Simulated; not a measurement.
# How long does CCSD(T) take for LiSiH3?

LiSiH3 has 5 atoms, and is taken here as neutral and with spin multiplicity 1. A run at the CCSD(T)/def2-TZVPP level (103 basis functions) finished in 1.5 s, on 2 threads of an Intel Xeon 6975P-C (Granite Rapids). Every run below took under ten seconds.

Neighbour distances: Li–Si 2.33 Å, Si–H 1.58 Å, Li–H 1.86 Å. Single points, computed with an electronic-structure code. Settings: def2-TZVPP (103 functions). Each run used 2 threads of an Intel Xeon 6975P-C (Granite Rapids).
- PBE-D4: 0.55 s; energy −298.62299 hartree
- r²SCAN-D4: 1.2 s; energy −298.76556 hartree
- B3LYP-D4: 0.80 s; energy −298.83934 hartree
- PBE0-D4: 0.60 s; energy −298.65657 hartree, HOMO–LUMO gap 4.48 eV
- ωB97M-V: 2.3 s; energy −298.76015 hartree
- CCSD(T) (5 frozen orbitals): 1.5 s; energy −298.33261 hartree, correlation energy −0.22618 hartree

With matching settings and hardware, ωB97M-V took about 1.8 times as long as r²SCAN-D4, and CCSD(T) about 1.2 times. No ratio to r²SCAN-D4 is drawn for B3LYP-D4 or PBE0-D4, because of a very short run.

The CCSD(T) run was launched with `dft run in.yaml --threads 2 --pin off --events-out ev --progress --plain --max-ram 4352MiB`.

Times are wall-clock times, each measured once on a host shared with other jobs, which makes it rough. The times of the program are those of a development build of December 2026. Unless noted, its times include a search for a lower state from other starts. The results hold for the settings shown, and need not be converged.
